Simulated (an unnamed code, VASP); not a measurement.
# What r²SCAN cost for Pt5

The system is an interface cell of composition Pt5. A relaxation of the atoms and part of the cell at the r²SCAN level (5 atoms, 21×21×7 k mesh) finished in 11 min in the unnamed code, on 6 threads of an Intel Xeon at 2.5 GHz (Skylake/Cascade Lake).

Starting cell: 5 atoms, edges of 2.786, 2.786 and 11.374 Å, angles of 90°, 90° and 120°. Relaxation of the atoms and part of the cell, computed with the unnamed code. Further output: fields on a grid. Settings: plane waves to 500 eV with PAW (an earlier set); a 21×21×7 k mesh; no spin polarisation. r²SCAN took 11 min on 6 threads of an Intel Xeon at 2.5 GHz (Skylake/Cascade Lake). Result: no gap.

Another structure of this composition: 5 atoms, edges of 2.807, 2.807 and 11.534 Å, angles of 90°, 90° and 120°. Single point with forces and stress, computed with VASP 6.6.1. Settings: plane waves to 400 eV with PAW (Pt); a 21×21×7 k mesh; no spin polarisation; PBE. Result: no gap, largest force 0.007 eV/Å.

The r²SCAN run was launched with `dft run input.yaml --threads 6 --pin off --max-ram 18432MiB --backend cpu --events-out ev --progress --plain --runs-dir out`.

Times are wall-clock times, each measured once on a shared host, where other jobs can slow it. The unnamed code was a development build of December 2026, and later builds may differ in speed. Results belong to these settings; their convergence is not shown here.
